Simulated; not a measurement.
Timings for PH: PBE, CCSDT and more

PH has 2 atoms, and is taken here as neutral and with spin multiplicity 5, which need not be its ground state. A run at the CCSDT/cc-pVTZ level (48 basis functions) finished in 23 s, on 1 thread of an Arm Neoverse V2. Every run below took under a minute.

Neighbour distances: P–H 1.56 Å. Single points, computed with an electronic-structure code.

Method          Basis                       Energy (hartree)  Correlation energy (hartree)  Wall time  Hardware                   Notes
PBE             6-31++G** (29 functions)    −341.47778        –                             0.42 s     1 thread, Arm Neoverse V1  unrestricted
r²SCAN          6-31++G** (29 functions)    −341.61625        –                             1.2 s      1 thread, Arm Neoverse V1  unrestricted
HF              6-31++G** (29 functions)    −341.06849        –                             0.12 s     1 thread, Arm Neoverse V1  unrestricted
B3LYP           6-31++G** (29 functions)    −341.65273        –                             0.48 s     1 thread, Arm Neoverse V1  unrestricted
PBE0            6-31++G** (29 functions)    −341.50920        –                             0.45 s     1 thread, Arm Neoverse V1  unrestricted
ωB97M-V         6-31++G** (29 functions)    −341.60354        –                             2.3 s      1 thread, Arm Neoverse V1  unrestricted
B2PLYP          6-31++G** (29 functions)    −341.50074        –                             0.60 s     1 thread, Arm Neoverse V1  5 frozen orbitals; unrestricted
MP2             cc-pVTZ-DK (48 functions)   −342.04237        −0.13196                      0.21 s     1 thread, Arm Neoverse V2  no frozen orbitals; restricted open-shell
RPA@PBE         6-31++G** (29 functions)    −341.19949        −0.13873                      0.51 s     1 thread, Arm Neoverse V1  5 frozen orbitals; unrestricted
SC-NEVPT2(4,6)  aug-cc-pVDZ (36 functions)  −341.17022        –                             1.2 s      1 thread, Arm Neoverse V1  restricted open-shell
CCSD(T)         6-31++G** (29 functions)    −341.14877        −0.08029                      0.45 s     1 thread, Arm Neoverse V1  5 frozen orbitals; unrestricted
CCSD(T)         aug-cc-pVTZ (73 functions)  −341.21345        −0.11358                      5.5 s      1 thread, Arm Neoverse V2  5 frozen orbitals; unrestricted; also forces
CCSDT           cc-pVTZ (48 functions)      −341.21035        −0.11237                      23 s       1 thread, Arm Neoverse V2  5 frozen orbitals; unrestricted; also forces
CCSDT(Q)        6-31++G** (29 functions)    −341.14921        −0.08072                      2.3 s      1 thread, Arm Neoverse V1  5 frozen orbitals; unrestricted
full CI         6-31++G** (29 functions)    −341.14921        –                             7.0 s      1 thread, Arm Neoverse V1  5 frozen orbitals; restricted open-shell

No ratio to PBE/6-31++G** is drawn for the higher levels, because of different hardware or settings or searches for a lower state. CCSDT(Q)/6-31++G** lies 0.44 millihartree below CCSD(T)/6-31++G**.

The CCSDT/cc-pVTZ run was launched with:
    dft run in.yaml --threads 1 --pin off --events-out ev --progress --plain --max-ram 2393MiB

Each time is the wall time of a single run on a host shared with other jobs, which makes it rough. The program was a development build of December 2026, and later builds may differ in speed. Unless noted, its times include a search for a lower state from other starts. Results belong to these settings; their convergence is not shown here.
